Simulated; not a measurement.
# The cost of calculations on C6H9P

C6H9P (SMILES CC1C=CPC=C1) has 16 atoms, and is taken here as neutral and with spin multiplicity 1. A run at the CCSD(T)/def2-SVP level (147 basis functions) needed 29 s, on 4 threads of an Arm Neoverse V1. Every run below took under a minute.

Neighbour distances: C–P 1.83 Å, C–C 1.34 to 1.54 Å, P–H 1.43 Å, C–H 1.10 to 1.11 Å. Single points, computed with an electronic-structure code. Each run used 4 threads of an Arm Neoverse V1.

| Method | Basis | Energy (hartree) | Correlation energy (hartree) | Wall time | Notes |
| --- | --- | --- | --- | --- | --- |
| MP2 | def2-TZVPP (354 functions) | −574.36780 | −1.12798 | 11 s | 11 frozen orbitals |
| CCSD(T) | def2-SVP (147 functions) | −573.90225 | −1.03494 | 29 s | 11 frozen orbitals |

No cost ratio is given, since the runs differ in settings.

Another geometry was used too. Neighbour distances: C–P 1.81 Å, C–C 1.33 to 1.53 Å, P–H 1.40 Å, C–H 1.08 to 1.10 Å. Single point, run with an electronic-structure code. Settings: def2-SVP (147 functions); no search from other starts. r²SCAN-D4 took 2.1 s on 4 threads of an Arm Neoverse V1. Result: energy −574.91645 hartree.

The CCSD(T)/def2-SVP run was launched with `dft run input.yaml --threads 4 --pin off --max-ram 7830MiB --events-out events.jsonl --progress --plain --runs-dir runs`.

Each time is the wall time of a single run on a host shared with other jobs, which makes it rough. The program was a development build of December 2026, and later builds may differ in speed. Unless noted, its times include a search for a lower state from other starts. The results hold for the settings shown, and need not be converged.
